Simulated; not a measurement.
The cost of calculations on Zr2TiC3

The system is a crystal of composition Zr2TiC3. A run at the r²SCAN level (6 atoms, 16×16×16 k mesh) took 85 s, on 4 threads of an Arm Neoverse V2.

Cell: 6 atoms, space group I4/mmm, edges of 7.252 Å, angles of 154°, 154° and 37.1°, 12.19 Å³ per atom. Single points with forces and stress, run with an electronic-structure code. Settings: no spin polarisation.

Method  Basis        k mesh    Gap (eV)  Pressure (GPa)  Largest force (eV/Å)  Wall time  Hardware                                       Notes
PBE     PAW, 420 eV  8×8×8     none      0.0             0.013                 1.4 s      4 threads, Arm Neoverse V2
PBEsol  PAW, 420 eV  16×16×16  none      −6.0            0.013                 1.7 min    1 thread, Intel Xeon 6975P-C (Granite Rapids)  also bands on a path, DOS, Bader charges, populations and fields on a grid
r²SCAN  PAW, 500 eV  16×16×16  none      0.0             0.056                 85 s       4 threads, Arm Neoverse V2                     also bands on a path, DOS, Bader charges, populations and fields on a grid

No ratio to PBE is drawn for r²SCAN, since the runs differ in settings.

The r²SCAN run was launched with:
    dft run input.yaml --threads 4 --pin off --max-ram 8192MiB --backend cpu --events-out ev --progress --plain --runs-dir out

Each time is the wall time of a single run on a host shared with other jobs, which makes it rough. The program was a development build of December 2026, and later builds may differ in speed. Results belong to these settings; their convergence is not shown here.
